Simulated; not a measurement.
# C2H4AlFS at 2 levels of theory: results, times and hardware

C2H4AlFS (SMILES F[CH]([AlH2])C=S) has 9 atoms, and is taken here as neutral and with spin multiplicity 1. A geometry optimisation at the B3LYP-D4/6-31G level (61 basis functions) finished in 29 s, on 1 thread of an AMD EPYC 9R45 (Zen 5). Every run below took under a minute.

Neighbour distances at the start include: C–S 1.46 Å, Al–C 1.98 Å, C–F 1.37 Å, C–C 1.44 Å. Geometry optimisations, computed with an electronic-structure code.

| Method | Basis | Energy (hartree) | Dipole (D) | Wall time | Hardware |
| --- | --- | --- | --- | --- | --- |
| PBE-D4 | def2-SVP (98 functions) | −818.19376 | 2.79 | 21 s | 4 threads, Arm Neoverse V1 |
| B3LYP-D4 | 6-31G (61 functions) | −818.96872 | 3.71 | 29 s | 1 thread, AMD EPYC 9R45 (Zen 5) |

No cost ratio is given, since the runs differ in hardware and settings.

The B3LYP-D4/6-31G run was launched with `dft run input.yaml --threads 1 --pin off --max-ram 2048MiB --backend cpu --events-out ev --progress --plain --runs-dir out`.

Each time is the wall time of a single run on a host shared with other jobs, which makes it rough. The program was a development build of December 2026, and later builds may differ in speed. Unless noted, its times include a search for a lower state from other starts. The results hold for the settings shown, and need not be converged.
